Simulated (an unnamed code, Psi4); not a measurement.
# TiF4: results and run times by method

TiF4 has 5 atoms, and is taken here with a charge of −1 and with spin multiplicity 2. A run at the RPA@PBE/6-31G* level (96 basis functions) needed 2.6 min in the unnamed code, on 1 thread of an Arm Neoverse V2.

Neighbour distances: Ti–F 1.74 Å. Single points, computed with the unnamed code. Settings: def2-TZVPD (208 functions); unrestricted; no search from other starts; started from an earlier run. Each one ran with 4 threads of an Arm Neoverse V1.
- PBE-D4: 40 s; energy −1248.76192 hartree
- r²SCAN-D4: 23 s; energy −1249.16055 hartree
- PBE0-D4: 13 s; energy −1248.76852 hartree

No ratio to PBE-D4 is drawn for r²SCAN-D4 or PBE0-D4, because of a start from an earlier run. The highest filled level lies above zero in at least one run, where the extra charge is then held only by the finite basis.

Neighbour distances: Ti–F 1.74 Å. Single point, run with the unnamed code. Settings: 6-31G* (96 functions); unrestricted. RPA@PBE (9 frozen orbitals) took 2.6 min on 1 thread of an Arm Neoverse V2. Result: energy −1247.76982 hartree, correlation energy −1.53316 hartree.

Another geometry was used too. Neighbour distances: Ti–F 1.75 Å. Single point, computed with Psi4 1.11. Settings: def2-SVPD (126 functions); unrestricted; density fitting; density fitting for correlation. MP2 (9 frozen orbitals) result: energy −1247.16907 hartree, correlation energy −1.06335 hartree.

The RPA@PBE/6-31G* run was launched with `dft run job.yaml --threads 1 --pin off --max-ram 3480MiB --events-out events.jsonl --progress --plain --runs-dir runs`.

Times are wall-clock times, each measured once on a shared host, where other jobs can slow it. The unnamed code was a development build of December 2026, and later builds may differ in speed. Unless noted, its times include a search for a lower state from other starts. The results hold for the settings shown, and need not be converged.
